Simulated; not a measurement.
# W6Cl at 2 levels of theory: results, times and hardware

The system is a crystal of composition W6Cl. A run at the r²SCAN level (7 atoms, 10×8×4 k mesh) needed 33 s, on 1 thread of an Intel Xeon 6975P-C (Granite Rapids). Every run below took under five minutes.

Cell: 7 atoms, space group Pmmm, edges of 3.118, 4.466 and 9.143 Å, angles of 90°, 18.19 Å³ per atom. Single points with forces and stress, run with an electronic-structure code. Settings: a 10×8×4 k mesh; no spin polarisation. Hardware for each run: 1 thread of an Intel Xeon 6975P-C (Granite Rapids).
- PBE (plane waves to 420 eV with PAW; also bands on a path, DOS, Bader charges, populations and fields on a grid): 1.9 min; no gap, pressure 0.0 GPa, largest force 0.003 eV/Å
- r²SCAN (plane waves to 500 eV with PAW): 33 s; no gap, pressure −3.4 GPa, largest force 0.205 eV/Å

No ratio is drawn from the two times, since the runs differ in settings.

The r²SCAN run was launched with `dft run input.yaml --threads 1 --pin off --max-ram 2560MiB --backend cpu --events-out ev --progress --plain --runs-dir out`.

Each time is the wall time of a single run on a host shared with other jobs, which makes it rough. The times of the program are those of a development build of December 2026. The results hold for the settings shown, and need not be converged.
